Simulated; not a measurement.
# C3H5Li at 6 levels of theory: results, times and hardware

C3H5Li has 9 atoms, and is taken here as neutral and with spin multiplicity 1. A run at the CCSD(T)/def2-TZVPP level (182 basis functions) finished in 27 s, on 2 threads of an Intel Xeon Platinum 8259CL (Cascade Lake). Every run below took under a minute.

Neighbour distances: C–C 1.34 to 1.50 Å, Li–C 1.95 Å, C–H 1.10 Å. Single points, computed with an electronic-structure code. Settings: def2-TZVPP (182 functions). Hardware for each run: 2 threads of an Intel Xeon Platinum 8259CL (Cascade Lake).
- PBE-D4: 2.0 s; energy −124.65166 hartree
- r²SCAN-D4: 3.4 s; energy −124.75551 hartree
- B3LYP-D4: 2.7 s; energy −124.86128 hartree
- PBE0-D4: 2.6 s; energy −124.67119 hartree, HOMO–LUMO gap 4.34 eV
- ωB97M-V: 8.0 s; energy −124.76460 hartree
- CCSD(T) (3 frozen orbitals): 27 s; energy −124.55644 hartree, correlation energy −0.60662 hartree

At the same numerical settings on the same kind of machine, r²SCAN-D4 took about 1.6 times as long as PBE-D4, ωB97M-V about 3.9 times and CCSD(T) about 13 times.

The CCSD(T) run was launched with `dft run in.yaml --threads 2 --pin off --events-out ev --progress --plain --max-ram 4352MiB`.

Times are wall-clock times, each measured once on a shared host, where other jobs can slow it. The program was a development build of December 2026, and later builds may differ in speed. Unless noted, its times include a search for a lower state from other starts. The results hold for the settings shown, and need not be converged.
